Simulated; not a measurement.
How long does CCSD(T) take for CCuOS?

CCuOS has 4 atoms, and is taken here with a charge of +1 and with spin multiplicity 1. A run at the CCSD(T)/def2-TZVPPD level (195 basis functions) took 7.5 s, on 4 threads of an Intel Xeon 6975P-C (Granite Rapids).

Neighbour distances: Cu–O 1.93 Å, C–S 1.52 Å, C–O 1.18 Å. Single points, run with an electronic-structure code. Each one ran with 4 threads of an Intel Xeon 6975P-C (Granite Rapids).

Method     Basis                        Energy (hartree)  Correlation energy (hartree)  Wall time  Notes
PBE-D4     def2-TZVPPD (195 functions)  −2151.31788       –                             0.85 s
revPBE-D4  def2-TZVPPD (195 functions)  −2151.65883       –                             0.85 s
B97M-V     def2-TZVPPD (195 functions)  −2151.38258       –                             2.5 s
r²SCAN-D4  def2-TZVPPD (195 functions)  −2151.74859       –                             1.4 s
HF         STO-3G (37 functions)        −2124.57060       –                             0.75 s
B3LYP-D4   def2-TZVPPD (195 functions)  −2151.91937       –                             1.2 s
HSE06-D4   def2-TZVPPD (195 functions)  −2151.33011       –                             1.4 s
ωB97M-V    def2-TZVPPD (195 functions)  −2151.71731       –                             2.6 s
B2PLYP     def2-TZVPPD (195 functions)  −2151.37801       –                             3.2 s      16 frozen orbitals
MP2        def2-QZVPPD (308 functions)  −2150.18642       −1.07677                      4.5 s      16 frozen orbitals
CCSD(T)    def2-TZVPPD (195 functions)  −2150.05429       −1.00046                      7.5 s      16 frozen orbitals

At the same numerical settings on the same kind of machine, ωB97M-V/def2-TZVPPD took about 1.1 times as long as B97M-V/def2-TZVPPD, B2PLYP/def2-TZVPPD about 1.3 times and CCSD(T)/def2-TZVPPD about 3.1 times. No ratio to B97M-V/def2-TZVPPD is drawn for MP2/def2-QZVPPD, since the runs differ in settings.

The CCSD(T)/def2-TZVPPD run was launched with:
    dft run in.yaml --threads 4 --pin off --events-out ev --progress --plain --max-ram 9574MiB

Times are wall-clock times, each measured once on a host shared with other jobs, which makes it rough. The program was a development build of December 2026, and later builds may differ in speed. Unless noted, its times include a search for a lower state from other starts. Results belong to these settings; their convergence is not shown here.
